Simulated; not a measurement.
# Timings for Ba8Ti8NO23: PBE and r²SCAN

The system is a supercell of composition Ba8Ti8NO23. A run at the r²SCAN level (40 atoms, 3×3×3 k mesh) took 2.3 min, on 4 threads of an Arm Neoverse V1.

Starting cell: 40 atoms, edges of 8.012 Å, angles of 90°, 12.86 Å³ per atom. Relaxation of the atoms, computed with an electronic-structure code. Further output: populations and field gradients. Settings: plane waves to 420 eV with PAW; a 3×3×3 k mesh; spin-polarised. PBE took 3.1 min on 4 threads of an Arm Neoverse V1. Result: no gap, net moment 1.00 μB.

Cell: 40 atoms, edges of 8.012 Å, angles of 90°, 12.86 Å³ per atom. Its atoms' positions may differ from those above. Single point with forces, stress, populations and field gradients, run with an electronic-structure code. Settings: plane waves to 500 eV with PAW; a 3×3×3 k mesh; spin-polarised. r²SCAN took 2.3 min on 4 threads of an Arm Neoverse V1. Result: no gap, pressure −0.7 GPa, largest force 0.253 eV/Å, net moment 1.00 μB.

The r²SCAN run was launched with `dft run input.yaml --threads 4 --pin off --max-ram 8192MiB --backend cpu --events-out ev --progress --plain --runs-dir out`.

Each time is the wall time of a single run on a host shared with other jobs, which makes it rough. The times of the program are those of a development build of December 2026. With spin, its times can include a search for a lower state. The results hold for the settings shown, and need not be converged.
